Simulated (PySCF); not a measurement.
The cost of calculations on CH10BFNOSi2

CH10BFNOSi2 (SMILES CO[BH-](F)N([SiH3])[SiH3]) has 17 atoms, and is taken here with a charge of −1 and with spin multiplicity 1. An NMR calculation at the PBE0/pcSseg-1 level (183 basis functions) took 11 s in PySCF, on 1 thread of an AMD EPYC 9R45 (Zen 5). Every run below took under a minute.

Neighbour distances include: Si–N 1.71 to 1.73 Å, C–O 1.38 Å, B–F 1.44 Å, B–O 1.46 Å. NMR calculation, run with PySCF 2.14.0 (with in-house routines). Settings: pcSseg-1 (183 functions); density fitting. PBE0 took 11 s on 1 thread of an AMD EPYC 9R45 (Zen 5). Result: mean C shielding 132.1 ppm, mean H shielding 27.27 ppm, HOMO–LUMO gap 7.29 eV.

The geometry is the same as above. Single point, run with PySCF 2.14.0 (with in-house routines). Settings: ma-def2-SVP (184 functions); density fitting. ωB97X-D3(BJ) took 5.7 s on 1 thread of an AMD EPYC 9R45 (Zen 5). Result: energy −877.73034 hartree, HOMO–LUMO gap 9.23 eV.

Each time is the wall time of a single run on a shared host, where other jobs can slow it. Results belong to these settings; their convergence is not shown here.
